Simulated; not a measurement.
# How long does CCSD(T) take for CH6SSi2?

CH6SSi2 (SMILES C[SiH]1[SiH2]S1) has 10 atoms, and is taken here as neutral and with spin multiplicity 1. A run at the CCSD(T)/def2-TZVPP level (241 basis functions) finished in 8.0 min, on 2 threads of an Arm Neoverse V1.

Neighbour distances include: Si–S 2.15 to 2.16 Å, Si–Si 2.25 Å, Si–C 1.86 Å, Si–H 1.48 Å. Single points, run with an electronic-structure code. Each run used 2 threads of an Arm Neoverse V1.

| Method | Basis | Energy (hartree) | Correlation energy (hartree) | HOMO–LUMO gap (eV) | Dipole (D) | Wall time | Notes |
| --- | --- | --- | --- | --- | --- | --- | --- |
| BLYP-D4 | def2-TZVPP (241 functions) | −1018.95739 | – | 4.99 | – | 3.6 s |  |
| revPBE-D4 | def2-TZVPP (241 functions) | −1018.80149 | – | 5.06 | – | 3.6 s |  |
| B97M-V | def2-TZVPP (241 functions) | −1018.73872 | – | 5.46 | – | 17 s |  |
| r²SCAN-D4 | def2-TZVPP (241 functions) | −1018.87931 | – | 5.54 | 2.00 | 9.0 s | also forces |
| HSE06-D4 | def2-TZVPP (241 functions) | −1018.53321 | – | 6.10 | – | 6.0 s |  |
| PBE0-D4 | def2-TZVPP (241 functions) | −1018.55704 | – | 6.86 | – | 6.0 s |  |
| r²SCAN0-D4 | def2-TZVPP (241 functions) | −1018.86514 | – | 7.17 | – | 9.5 s |  |
| PBE-QIDH | def2-TZVPP (241 functions) | −1018.28582 | – | – | – | 9.5 s | 16 frozen orbitals |
| MP2 | def2-QZVPP (447 functions) | −1017.51038 | −0.63757 | – | – | 36 s | 16 frozen orbitals |
| RPA@PBE | def2-TZVPP (241 functions) | −1017.84271 | −1.05540 | – | – | 7.5 s | 16 frozen orbitals |
| CCSD(T) | def2-TZVPP (241 functions) | −1017.51894 | −0.67674 | – | – | 8.0 min | 16 frozen orbitals |

At the same numerical settings on the same kind of machine, PBE-QIDH/def2-TZVPP took about 2.7 times as long as BLYP-D4/def2-TZVPP, RPA@PBE/def2-TZVPP about 2.1 times and CCSD(T)/def2-TZVPP about 130 times. No ratio to BLYP-D4/def2-TZVPP is drawn for r²SCAN-D4/def2-TZVPP or MP2/def2-QZVPP, since the runs differ in settings.

Neighbour distances include: Si–S 2.15 to 2.16 Å, Si–Si 2.25 Å, Si–C 1.86 Å, Si–H 1.48 Å. Single point, run with an electronic-structure code. Settings: ANO-RCC-MB (38 functions). CCSDT(Q) (no frozen orbitals) took 2.2 min on 1 thread of an Intel Xeon at 2.5 GHz (Skylake/Cascade Lake). Result: energy −1019.01934 hartree, correlation energy −0.18845 hartree.

The CCSD(T)/def2-TZVPP run was launched with `dft run in.yaml --threads 2 --pin off --events-out ev --progress --plain --max-ram 4352MiB`.

Each time is the wall time of a single run on a shared host, where other jobs can slow it. The program was a development build of December 2026, and later builds may differ in speed. Unless noted, its times include a search for a lower state from other starts. Results belong to these settings; their convergence is not shown here.
